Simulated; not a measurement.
# The cost of calculations on CH6BPSi

CH6BPSi (SMILES C[SiH]1BP1) has 10 atoms, and is taken here as neutral and with spin multiplicity 1. A run at the CCSD(T)/def2-TZVPP level (230 basis functions) finished in 99 s, on 2 threads of an Arm Neoverse V1.

Neighbour distances include: Si–P 2.28 Å, Si–C 1.87 Å, B–P 1.85 Å, B–Si 1.94 Å. Single points, run with an electronic-structure code. Each run used 2 threads of an Arm Neoverse V1.

| Method | Basis | Energy (hartree) | Correlation energy (hartree) | HOMO–LUMO gap (eV) | Dipole (D) | Wall time | Notes |
| --- | --- | --- | --- | --- | --- | --- | --- |
| LDA | def2-TZVPP (230 functions) | −694.30551 | – | 2.73 | – | 1.9 s |  |
| revPBE-D4 | def2-TZVPP (230 functions) | −697.29517 | – | 2.82 | – | 3.2 s |  |
| B97M-V | def2-TZVPP (230 functions) | −697.27084 | – | 3.21 | – | 14 s |  |
| r²SCAN-D4 | def2-TZVPP (230 functions) | −697.31903 | – | 3.17 | 1.86 | 7.5 s | also forces |
| HSE06-D4 | def2-TZVPP (230 functions) | −697.06262 | – | 3.90 | – | 4.8 s |  |
| PBE0-D4 | def2-TZVPP (230 functions) | −697.08132 | – | 4.67 | – | 4.2 s |  |
| r²SCANh-D4 | def2-TZVPP (230 functions) | −697.31333 | – | 3.86 | – | 7.0 s |  |
| PBE-QIDH | def2-TZVPP (230 functions) | −696.88831 | – | – | – | 8.5 s | 12 frozen orbitals |
| MP2 | def2-QZVPP (434 functions) | −696.31851 | −0.58857 | – | – | 29 s | 12 frozen orbitals |
| RPA@PBE | def2-TZVPP (230 functions) | −696.65115 | −0.99183 | – | – | 7.0 s | 12 frozen orbitals |
| CCSD(T) | def2-TZVPP (230 functions) | −696.34084 | −0.63219 | – | – | 99 s | 12 frozen orbitals |

At the same numerical settings on the same kind of machine, PBE-QIDH/def2-TZVPP took about 4.4 times as long as LDA/def2-TZVPP, RPA@PBE/def2-TZVPP about 3.6 times and CCSD(T)/def2-TZVPP about 51 times. No ratio to LDA/def2-TZVPP is drawn for r²SCAN-D4/def2-TZVPP or MP2/def2-QZVPP, since the runs differ in settings.

The CCSD(T)/def2-TZVPP run was launched with `dft run in.yaml --threads 2 --pin off --events-out ev --progress --plain --max-ram 4352MiB`.

Times are wall-clock times, each measured once on a host shared with other jobs, which makes it rough. The program was a development build of December 2026, and later builds may differ in speed. Unless noted, its times include a search for a lower state from other starts. The results hold for the settings shown, and need not be converged.
